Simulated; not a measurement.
# In2SiH4Cl: results and run times by method

In2SiH4Cl has 8 atoms, and is taken here with a charge of +1 and with spin multiplicity 1. A run at the r²SCAN-D4/def2-SVP level (108 basis functions) took 2.0 s, on 2 threads of an Intel Xeon Platinum 8488C (Sapphire Rapids). Every run below took under ten seconds.

Neighbour distances: In–Cl 2.49 to 2.56 Å, In–Si 2.77 Å, In–H 1.70 Å, Si–H 1.48 Å. Single points, run with an electronic-structure code. Hardware for each run: 2 threads of an Intel Xeon Platinum 8488C (Sapphire Rapids).
- r²SCAN-D4 (def2-SVP, 108 functions; no search from other starts; core potential): 2.0 s; energy −1131.97900 hartree, HOMO–LUMO gap 2.04 eV
- HF (STO-3G, 76 functions): 1.1 s; energy −12108.20912 hartree

No cost ratio is given, since the runs differ in settings.

The r²SCAN-D4/def2-SVP run was launched with `dft run input.yaml --threads 2 --pin off --max-ram 4350MiB --events-out events.jsonl --progress --plain --runs-dir runs`.

Each time is the wall time of a single run on a shared host, where other jobs can slow it. The times of the program are those of a development build of December 2026. Unless noted, its times include a search for a lower state from other starts. The results hold for the settings shown, and need not be converged.
